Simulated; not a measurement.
# What PBE and CCSD(T) cost for AlBGeH4

AlBGeH4 has 7 atoms, and is taken here as neutral and with spin multiplicity 1. A run at the CCSD(T)/def2-TZVPP level (177 basis functions) finished in 43 s, on 2 threads of an Arm Neoverse V1. Every run below took under a minute.

Neighbour distances include: Al–Ge 2.28 Å, B–Ge 1.98 Å, Al–B 2.20 Å, Ge–H 1.53 Å. Single points, run with an electronic-structure code. Settings: def2-TZVPP (177 functions). Each run used 2 threads of an Arm Neoverse V1.

| Method | Energy (hartree) | Correlation energy (hartree) | HOMO–LUMO gap (eV) | Wall time | Notes |
| --- | --- | --- | --- | --- | --- |
| PBE-D4 | −2346.15192 | – | – | 2.2 s |  |
| r²SCAN-D4 | −2346.59173 | – | – | 4.8 s |  |
| B3LYP-D4 | −2346.72764 | – | – | 3.3 s |  |
| PBE0-D4 | −2346.23358 | – | 4.59 | 3.4 s |  |
| ωB97M-V | −2346.48234 | – | – | 11 s |  |
| CCSD(T) | −2344.73355 | −0.49787 | – | 43 s | 15 frozen orbitals |

At the same numerical settings on the same kind of machine, r²SCAN-D4 took about 2.2 times as long as PBE-D4, ωB97M-V about 5.0 times and CCSD(T) about 19 times.

The CCSD(T) run was launched with `dft run in.yaml --threads 2 --pin off --events-out ev --progress --plain --max-ram 4352MiB`.

Times are wall-clock times, each measured once on a host shared with other jobs, which makes it rough. The times of the program are those of a development build of December 2026. Unless noted, its times include a search for a lower state from other starts. Results belong to these settings; their convergence is not shown here.
